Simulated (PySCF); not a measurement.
# What PBE and B3LYP cost for CH4BClOSn

CH4BClOSn has 9 atoms, and is taken here as neutral and with spin multiplicity 1. A run at the B3LYP/def2-SVP level (106 basis functions) finished in 1.7 min in PySCF, on 1 thread of an Intel Xeon at 2.5 GHz (Skylake/Cascade Lake).

Neighbour distances include: Sn–Cl 2.32 Å, Sn–O 2.04 Å, Sn–C 2.13 Å, B–Sn 2.50 Å. Single points with forces, run with PySCF 2.14.0. Settings: core potential. Each one ran with 1 thread of an Intel Xeon at 2.5 GHz (Skylake/Cascade Lake).
- PBE (def2-TZVP, 204 functions): 11 min; energy −814.87310 hartree, HOMO–LUMO gap 4.57 eV, dipole 3.01 D
- HF (def2-SVP, 106 functions): 40 s; energy −812.41184 hartree, HOMO–LUMO gap 12.82 eV, dipole 3.70 D
- B3LYP (def2-SVP, 106 functions): 1.7 min; energy −814.99362 hartree, HOMO–LUMO gap 6.33 eV, dipole 3.16 D
- PBE0 (def2-SVP, 106 functions): 1.7 min; energy −814.59722 hartree, HOMO–LUMO gap 6.80 eV, dipole 3.24 D

With matching settings and hardware, PBE0/def2-SVP took about 2.6 times as long as HF/def2-SVP.

The B3LYP/def2-SVP run was launched with `OMP_NUM_THREADS=1 python calc.py`.

Each time is the wall time of a single run on a shared host, where other jobs can slow it. Results belong to these settings; their convergence is not shown here.
